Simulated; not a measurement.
# Timings for In32O47: PBEsol and HSE06

The system is a supercell of composition In32O47 with a charge of −1 per cell. A run at the HSE06 level (79 atoms, 1×1×1 shifted k mesh) needed 48 s, on one NVIDIA GB200 GPU and 8 threads of an Arm Neoverse V2. Every run below took under a minute.

Cell: 79 atoms, edges of 10.161 Å, angles of 90°, 13.28 Å³ per atom. Single point with forces, populations and analysis of states, run with an electronic-structure code. Settings: plane waves to 420 eV with PAW; a 1×1×1 shifted k mesh; spin-polarised; symmetry off. HSE06 took 48 s on one NVIDIA GB200 GPU and 8 threads of an Arm Neoverse V2. Result: gap 0.29 eV, largest force 0.224 eV/Å, net moment 1.00 μB.

At one k point in this cell, the results of HSE06 may be off.

Starting cell: 79 atoms, edges of 10.161 Å, angles of 90°, 13.28 Å³ per atom. Its atoms' positions may differ from those above. Relaxation of the atoms, computed with an electronic-structure code. Further output: populations. Settings: plane waves to 420 eV with PAW; a 1×1×1 shifted k mesh; spin-polarised; symmetry off. PBEsol took 4.5 s on one NVIDIA GB200 GPU and 8 threads of an Arm Neoverse V2. Result: gap 0.08 eV, net moment 0.95 μB.

The HSE06 run was launched with `dft run in.yaml --threads 8 --pin off --max-ram 118750MiB --runs-dir r --events-out ev --progress --plain --backend cuda --devices 0, --max-vram 170GiB`.

Each time is the wall time of a single run on a host shared with other jobs, which makes it rough. Other jobs may have used the GPU too. The program was a development build of December 2026, and later builds may differ in speed. With spin, its times can include a search for a lower state. Gaps lie between the cell's highest filled and lowest empty level on the k mesh. The results hold for the settings shown, and need not be converged.
